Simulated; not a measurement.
# What PBE and RPA@PBE cost for Ti2H3

Ti2H3 has 5 atoms, and is taken here with a charge of +1 and with spin multiplicity 5, which need not be its ground state. A run at the RPA@PBE/def2-TZVP level (108 basis functions) took 18 s, on 4 threads of an Arm Neoverse V1, building on an earlier run.

Neighbour distances: Ti–Ti 2.50 Å, Ti–H 1.85 to 1.89 Å. Single points, computed with an electronic-structure code. Settings: def2-TZVP (108 functions); unrestricted; started from an earlier run. Hardware for each run: 4 threads of an Arm Neoverse V1.

| Method | Energy (hartree) | Correlation energy (hartree) | Wall time | Notes |
| --- | --- | --- | --- | --- |
| LDA | −1696.27637 | – | 2.7 s | no search from other starts |
| PBE-D4 | −1699.94730 | – | 11 s | no search from other starts |
| B97M-V | −1699.97579 | – | 59 s | no search from other starts |
| r²SCAN-D4 | −1700.33036 | – | 28 s | no search from other starts |
| HF | −1698.37175 | – | 2.3 s | no search from other starts |
| HSE06-D4 | −1699.97128 | – | 7.0 s | no search from other starts |
| PBE0-D4 | −1699.98878 | – | 40 s |  |
| MP2 | −1698.91490 | −0.54316 | 4.4 s | 10 frozen orbitals; no search from other starts |
| RPA@PBE | −1699.27948 | −1.13011 | 18 s | 10 frozen orbitals; no search from other starts |

No ratio to PBE-D4 is drawn for the higher levels, because of different settings or a start from an earlier run.

The RPA@PBE run was launched with `dft run in.yaml --threads 4 --pin off --events-out ev --progress --plain --max-ram 3916MiB`.

Times are wall-clock times, each measured once on a host shared with other jobs, which makes it rough. The program was a development build of December 2026, and later builds may differ in speed. Unless noted, its times include a search for a lower state from other starts. The results hold for the settings shown, and need not be converged.
